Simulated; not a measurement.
The cost of calculations on CuSiAsH6

CuSiAsH6 has 9 atoms, and is taken here with a charge of +1 and with spin multiplicity 2. A run at the PBE0-D4/def2-TZVP level (166 basis functions) finished in 5.0 s, on 4 threads of an Arm Neoverse V2, building on an earlier run.

Neighbour distances: Cu–As 2.36 Å, Cu–Si 2.29 Å, As–H 1.51 Å, Si–H 1.51 Å. Single points, run with an electronic-structure code. Settings: def2-TZVP (166 functions); unrestricted; no search from other starts; started from an earlier run. Hardware for each run: 4 threads of an Arm Neoverse V2.

Method     Energy (hartree)  Wall time
PBE-D4     −4168.47675       3.2 s
r²SCAN-D4  −4169.16103       8.5 s
PBE0-D4    −4168.56963       5.0 s

No ratio to PBE-D4 is drawn for r²SCAN-D4 or PBE0-D4, because of a start from an earlier run.

The PBE0-D4 run was launched with:
    dft run in.yaml --threads 4 --pin off --events-out ev --progress --plain --max-ram 3916MiB

Each time is the wall time of a single run on a host shared with other jobs, which makes it rough. The times of the program are those of a development build of December 2026. The results hold for the settings shown, and need not be converged.
